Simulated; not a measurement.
# C4H6F3N: results and run times by method

C4H6F3N (SMILES N=C(CF)CC(F)F) has 14 atoms, and is taken here as neutral and with spin multiplicity 1. A run at the r²SCAN-D4/def2-SVP level (142 basis functions) finished in 0.86 s, on 4 threads of an Intel Xeon 6975P-C (Granite Rapids). Every run below took under ten seconds.

Neighbour distances include: C–F 1.35 to 1.37 Å, C–N 1.25 Å, C–C 1.51 to 1.52 Å, N–H 1.02 Å. Single points, computed with an electronic-structure code. Each one ran with 4 threads of an Intel Xeon 6975P-C (Granite Rapids).

| Method | Basis | Energy (hartree) | Wall time | Notes |
| --- | --- | --- | --- | --- |
| r²SCAN-D4 | def2-SVP (142 functions) | −509.65963 | 0.86 s | no search from other starts |
| HF | STO-3G (46 functions) | −500.92578 | 0.14 s |  |

No ratio is drawn from the two times, since the runs differ in settings.

The r²SCAN-D4/def2-SVP run was launched with `dft run input.yaml --threads 4 --pin off --max-ram 7830MiB --events-out events.jsonl --progress --plain --runs-dir runs`.

Times are wall-clock times, each measured once on a shared host, where other jobs can slow it. The times of the program are those of a development build of December 2026. Unless noted, its times include a search for a lower state from other starts. The results hold for the settings shown, and need not be converged.
